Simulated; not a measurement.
# What ωB97X-V and B2GP-PLYP cost for CH6BNSi

CH6BNSi has 10 atoms, and is taken here with a charge of −1 and with spin multiplicity 2. A run at the B2GP-PLYP/cc-pVDZ level (90 basis functions) needed 4.9 s, on 2 threads of an Intel Xeon 6975P-C (Granite Rapids).

Neighbour distances include: Si–N 1.72 Å, C–N 1.50 Å, B–N 1.36 Å, B–C 1.54 Å. Single points, computed with an electronic-structure code. Settings: unrestricted. Each run used 2 threads of an Intel Xeon 6975P-C (Granite Rapids).

| Method | Basis | Energy (hartree) | Wall time | Notes |
| --- | --- | --- | --- | --- |
| ωB97X-V | pcseg-2 (208 functions) | −410.71862 | 13 s |  |
| B2GP-PLYP | cc-pVDZ (90 functions) | −410.37502 | 4.9 s | 8 frozen orbitals; also forces |

No cost ratio is given, since the runs differ in settings.

The B2GP-PLYP/cc-pVDZ run was launched with `dft run in.yaml --threads 2 --pin off --events-out ev --progress --plain --max-ram 4352MiB`.

Each time is the wall time of a single run on a shared host, where other jobs can slow it. The times of the program are those of a development build of December 2026. Unless noted, its times include a search for a lower state from other starts. Results belong to these settings; their convergence is not shown here.
